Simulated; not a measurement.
# Timings for Pb2S4: PBE and PBE0

Pb2S4 has 6 atoms, and is taken here with a charge of −1 and with spin multiplicity 2. A run at the PBE0-D4/def2-TZVPD level (296 basis functions) finished in 9.0 s, on 4 threads of an AMD EPYC 9B45 (Zen 5), building on an earlier run. Every run below took under ten seconds.

Neighbour distances: Pb–Pb 3.41 Å, Pb–S 2.65 to 2.83 Å, S–S 2.10 Å. Single points, run with an electronic-structure code. Settings: def2-TZVPD (296 functions); unrestricted; no search from other starts; core potential; started from an earlier run. Hardware for each run: 4 threads of an AMD EPYC 9B45 (Zen 5).

| Method | Energy (hartree) | Wall time |
| --- | --- | --- |
| PBE-D4 | −1978.24424 | 3.6 s |
| PBE0-D4 | −1978.28341 | 9.0 s |

No cost ratio is given, because of a start from an earlier run.

The PBE0-D4 run was launched with `dft run in.yaml --threads 4 --pin off --events-out ev --progress --plain --max-ram 4787MiB`.

Each time is the wall time of a single run on a shared host, where other jobs can slow it. The program was a development build of December 2026, and later builds may differ in speed. The results hold for the settings shown, and need not be converged.
